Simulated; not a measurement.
# How long does r²SCAN take for TeF6?

The system is a crystal of composition TeF6. A relaxation of cell and atoms at the r²SCAN+rVV10 level (7 atoms, 6×6×8 k mesh) finished in 55 s, on 4 threads of an Arm Neoverse V1. Every run below took under five minutes.

Starting cell: 7 atoms, space group P6/mmm, edges of 7.060, 7.060 and 2.833 Å, angles of 90°, 90° and 120°, 17.47 Å³ per atom. Relaxation of cell and atoms, run with an electronic-structure code. Settings: plane waves to 500 eV with PAW; a 6×6×8 k mesh; no spin polarisation. r²SCAN+rVV10 took 55 s on 4 threads of an Arm Neoverse V1. Result: relaxed volume 15.71 Å³/atom, gap 0.21 eV.

Starting cell: 7 atoms, space group P6/mmm, edges of 5.151, 5.151 and 4.365 Å, angles of 90°, 90° and 120°, 14.33 Å³ per atom. Relaxation of cell and atoms, computed with an electronic-structure code. Further output: fields on a grid. Settings: plane waves to 420 eV with PAW; a 6×6×6 k mesh; no spin polarisation. PBEsol took 67 s on 4 threads of an Arm Neoverse V1. Result: relaxed volume 17.47 Å³/atom, gap 0.33 eV.

The r²SCAN+rVV10 run was launched with `dft run input.yaml --threads 4 --pin off --max-ram 4608MiB --backend cpu --events-out ev --progress --plain --runs-dir out`.

Each time is the wall time of a single run on a shared host, where other jobs can slow it. The times of the program are those of a development build of December 2026. Gaps are read on the k mesh, which can miss the band edges. The results hold for the settings shown, and need not be converged.
